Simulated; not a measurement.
# Timings for Pd4ZnF3: PBE and r²SCAN

The system is a crystal of composition Pd4ZnF3. A run at the r²SCAN level (8 atoms, 6×6×6 k mesh) finished in 3.5 min, on 1 thread of an Intel Xeon 6975P-C (Granite Rapids). Every run below took under five minutes.

Cell: 8 atoms, space group P3m1, edges of 4.749, 4.749 and 5.761 Å, angles of 90°, 90° and 120°, 14.07 Å³ per atom. Single points with forces, stress and populations, run with an electronic-structure code. Settings: spin-polarised. Each one ran with 1 thread of an Intel Xeon 6975P-C (Granite Rapids).
- PBE (plane waves to 420 eV with PAW; 6×6×4 mesh): 52 s; no gap, pressure 0.0 GPa, largest force 0.103 eV/Å, net moment 1.87 μB
- r²SCAN (plane waves to 500 eV with PAW; 6×6×6 mesh): 3.5 min; no gap, pressure −4.2 GPa, largest force 0.390 eV/Å, net moment 2.99 μB

No ratio is drawn from the two times, since the runs differ in settings.

The r²SCAN run was launched with `dft run input.yaml --threads 1 --pin off --max-ram 2560MiB --backend cpu --events-out ev --progress --plain --runs-dir out`.

Each time is the wall time of a single run on a host shared with other jobs, which makes it rough. The times of the program are those of a development build of December 2026. With spin, its times can include a search for a lower state. Some runs may not have reached the lowest state. Results belong to these settings; their convergence is not shown here.
